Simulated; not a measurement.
# How long does HSE06 take for Si8SO15?

The system is a supercell of composition Si8SO15. A run at the HSE06 level (24 atoms, 1×1×1 shifted k mesh) finished in 31 s, on one NVIDIA H100 GPU and 2 threads of an AMD EPYC 7R13 (Zen 3), building on an earlier run.

Cell: 24 atoms, edges of 8.726, 8.726 and 7.186 Å, angles of 65.7°, 65.7° and 48.6°, 15.27 Å³ per atom. Single points with forces, computed with an electronic-structure code. Settings: a 1×1×1 shifted k mesh; no spin polarisation. Each run used one NVIDIA H100 GPU and 2 threads of an AMD EPYC 7R13 (Zen 3).

| Method | Basis | Gap (eV) | Largest force (eV/Å) | Wall time | Notes |
| --- | --- | --- | --- | --- | --- |
| PBE | PAW (an earlier set), 550 eV | 5.05 | 0.036 | 10 s |  |
| r²SCAN | PAW (an earlier set), 500 eV | 5.61 | 0.382 | 19 s |  |
| HSE06 | PAW (an earlier set), 420 eV | 6.47 | 0.450 | 31 s | started from an earlier run; also populations and analysis of states |

No ratio to PBE is drawn for r²SCAN or HSE06, since the runs differ in settings. A busy host probably lengthened the runs of PBE, r²SCAN and HSE06.

Each time is the wall time of a single run on a shared host, where other jobs can slow it. Other jobs may have used the GPU too. The times of the program are those of a development build of December 2026. Gaps lie between the cell's highest filled and lowest empty level on the k mesh. The 1×1×1 mesh is coarse, and a denser one would cost more. Results belong to these settings; their convergence is not shown here.
